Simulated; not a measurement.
# How long does PBE0 take for InGaH3F?

InGaH3F has 6 atoms, and is taken here as neutral and with spin multiplicity 3, which need not be its ground state. A run at the PBE0/def2-TZVPD level (177 basis functions) needed 40 s, on 1 thread of an Arm Neoverse N1. Every run below took under a minute.

Neighbour distances: In–Ga 3.16 Å, In–F 2.21 Å, Ga–F 1.96 Å, Ga–H 1.57 to 1.68 Å. Single point, computed with an electronic-structure code. Settings: def2-TZVPD (177 functions); unrestricted; core potential. PBE0 took 40 s on 1 thread of an Arm Neoverse N1. Result: energy −2216.26382 hartree.

Another geometry was used too. Neighbour distances: In–Ga 3.00 Å, In–F 2.37 Å, Ga–F 1.95 Å, Ga–H 1.54 to 1.62 Å. Single point, run with an electronic-structure code. Settings: def2-SVP (87 functions); unrestricted; no search from other starts; core potential. r²SCAN-D4 took 18 s on 1 thread of an Arm Neoverse N1. Result: energy −2216.23292 hartree.

The PBE0/def2-TZVPD run was launched with `dft run input.yaml --threads 1 --pin off --max-ram 2610MiB --events-out events.jsonl --progress --plain --runs-dir runs`.

Times are wall-clock times, each measured once on a host shared with other jobs, which makes it rough. The program was a development build of December 2026, and later builds may differ in speed. Unless noted, its times include a search for a lower state from other starts. Results belong to these settings; their convergence is not shown here.
